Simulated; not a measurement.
# What PBE and r²SCAN cost for YbB2As3

The system is a crystal of composition YbB2As3. A run at the r²SCAN level (6 atoms, 12×12×4 k mesh) finished in 63 s, on 1 thread of an AMD EPYC 7R43 (Zen 3).

Cell: 6 atoms, space group P-3m1, edges of 3.384, 3.384 and 10.157 Å, angles of 90°, 90° and 120°, 16.78 Å³ per atom. Single points with forces and stress, run with an electronic-structure code. Settings: a 12×12×4 k mesh; no spin polarisation. Hardware for each run: 1 thread of an AMD EPYC 7R43 (Zen 3).
- PBE (plane waves to 420 eV with PAW; also bands on a path, DOS, Bader charges and populations): 2.3 min; no gap, pressure 0.0 GPa, largest force 0.001 eV/Å
- r²SCAN (plane waves to 500 eV with PAW): 63 s; no gap, pressure −1.6 GPa, largest force 0.028 eV/Å

No ratio is drawn from the two times, since the runs differ in settings.

The r²SCAN run was launched with `dft run input.yaml --threads 1 --pin off --max-ram 2560MiB --backend cpu --events-out ev --progress --plain --runs-dir out`.

Times are wall-clock times, each measured once on a shared host, where other jobs can slow it. The program was a development build of December 2026, and later builds may differ in speed. The results hold for the settings shown, and need not be converged.
